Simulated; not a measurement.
# The cost of calculations on GeH3SO

GeH3SO has 6 atoms, and is taken here with a charge of −1 and with spin multiplicity 1. A run at the CCSD(T)/def2-TZVPPD level (196 basis functions) needed 1.8 min, on 2 threads of an Arm Neoverse V1. Every run below took under five minutes.

Neighbour distances: Ge–S 2.77 Å, Ge–O 1.76 Å, S–O 1.76 Å, Ge–H 1.55 to 1.57 Å. Single points, run with an electronic-structure code. Settings: def2-TZVPPD (196 functions). Each one ran with 2 threads of an Arm Neoverse V1.

| Method | Energy (hartree) | Correlation energy (hartree) | HOMO–LUMO gap (eV) | Wall time | Notes |
| --- | --- | --- | --- | --- | --- |
| PBE-D4 | −2551.72670 | – | – | 2.4 s |  |
| r²SCAN-D4 | −2552.21448 | – | – | 5.0 s |  |
| B3LYP-D4 | −2552.36584 | – | – | 5.5 s |  |
| PBE0-D4 | −2551.80627 | – | 3.69 | 4.4 s |  |
| ωB97M-V | −2552.12345 | – | – | 15 s |  |
| CCSD(T) | −2550.29524 | −0.74797 | – | 1.8 min | 15 frozen orbitals |

With matching settings and hardware, r²SCAN-D4 took about 2.1 times as long as PBE-D4, ωB97M-V about 6.4 times and CCSD(T) about 46 times.

The CCSD(T) run was launched with `dft run in.yaml --threads 2 --pin off --events-out ev --progress --plain --max-ram 4352MiB`.

Each time is the wall time of a single run on a host shared with other jobs, which makes it rough. The times of the program are those of a development build of December 2026. Unless noted, its times include a search for a lower state from other starts. Results belong to these settings; their convergence is not shown here.
